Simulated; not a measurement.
# What HF and r²SCAN cost for CH3ClSi2

CH3ClSi2 (SMILES C=[Si]=[SiH]Cl) has 7 atoms, and is taken here as neutral and with spin multiplicity 1. A run at the r²SCAN-D4/def2-SVP level (83 basis functions) took 1.5 s, on 2 threads of an Arm Neoverse V2. Every run below took under ten seconds.

Neighbour distances include: Si–Cl 2.18 Å, Si–Si 2.26 Å, Si–C 1.76 Å, Si–H 1.51 Å. Single points, computed with an electronic-structure code. Each one ran with 2 threads of an Arm Neoverse V2.
- r²SCAN-D4 (def2-SVP, 83 functions; no search from other starts): 1.5 s; energy −1078.53649 hartree
- HF (STO-3G, 35 functions): 0.16 s; energy −1064.79534 hartree

No cost ratio is given, since the runs differ in settings.

The r²SCAN-D4/def2-SVP run was launched with `dft run input.yaml --threads 2 --pin off --max-ram 4350MiB --events-out events.jsonl --progress --plain --runs-dir runs`.

Times are wall-clock times, each measured once on a host shared with other jobs, which makes it rough. The program was a development build of December 2026, and later builds may differ in speed. Unless noted, its times include a search for a lower state from other starts. The results hold for the settings shown, and need not be converged.
